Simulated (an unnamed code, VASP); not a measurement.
# Al8CN7: results and run times by method

The system is a supercell of composition Al8CN7. A run at the HSE06 level (16 atoms, 1×1×1 k mesh) finished in 3.7 min in VASP, with 1 MPI rank on an AMD EPYC 7R13 (Zen 3).

Starting cell: 16 atoms, edges of 5.018, 6.260 and 6.260 Å, angles of 120°, 90° and 90°, 10.65 Å³ per atom. Relaxation of the atoms, run with the unnamed code. Further output: populations and fields on a grid. Settings: plane waves to 420 eV with PAW; a 2×2×2 k mesh; spin-polarised; PBE. Result: no gap, net moment 1.00 μB.

Another structure of this composition: 16 atoms, edges of 6.194 Å, angles of 60°, 10.50 Å³ per atom. Single point with forces, stress and populations, run with VASP 6.6.1. Settings: plane waves to 520 eV with PAW (Al, C, N); a 1×1×1 k mesh; spin-polarised. HSE06 (PRECFOCK = Fast) took 3.7 min with 1 MPI rank on an AMD EPYC 7R13 (Zen 3). Result: pressure 6.7 GPa, largest force 1.393 eV/Å, net moment 1.00 μB.

The forces show that the atoms are well away from equilibrium. The time of HSE06 includes a first step with PBE, which took 41 s.

Each step of the HSE06 run was launched with `mpirun -np 1 vasp_gam > vasp.out`.

Each time is the wall time of a single run on a host shared with other jobs, which makes it rough. The 1×1×1 and 2×2×2 meshes are coarse, and a denser one would cost more. The results hold for the settings shown, and need not be converged.
